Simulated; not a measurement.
How long does HSE06 take for In26P28?

The system is a supercell of composition In26P28 with a charge of −1 per cell. A run at the HSE06 level (54 atoms, 1×1×1 shifted k mesh) finished in 1.9 min, on one NVIDIA H100 GPU and 2 threads of an AMD EPYC 7R13 (Zen 3), building on an earlier run. Every run below took under five minutes.

Cell: 54 atoms, edges of 12.533 Å, angles of 60°, 25.78 Å³ per atom. Single points with forces, run with an electronic-structure code. Settings: spin-polarised; total moment held. Each one ran with one NVIDIA H100 GPU and 2 threads of an AMD EPYC 7R13 (Zen 3).

Method  Basis                         k mesh         Gap (eV)  Largest force (eV/Å)  Net moment (μB)  Wall time  Notes
PBE     PAW (an earlier set), 420 eV  2×2×2 shifted  0.13      0.039                 1.00             37 s       started from an earlier run; also populations, field gradients and analysis of states
r²SCAN  PAW (an earlier set), 500 eV  2×2×2 shifted  0.38      0.354                 1.00             21 s
HSE06   PAW (an earlier set), 420 eV  1×1×1 shifted  –         0.504                 –                1.9 min    started from an earlier run; also populations, field gradients and analysis of states

No ratio to PBE is drawn for r²SCAN or HSE06, since the runs differ in settings. At one k point in this cell, the results of HSE06 may be off.

Times are wall-clock times, each measured once on a host shared with other jobs, which makes it rough. Other jobs may have used the GPU too. The times of the program are those of a development build of December 2026. With spin, its times can include a search for a lower state. Gaps lie between the cell's highest filled and lowest empty level on the k mesh. Results belong to these settings; their convergence is not shown here.
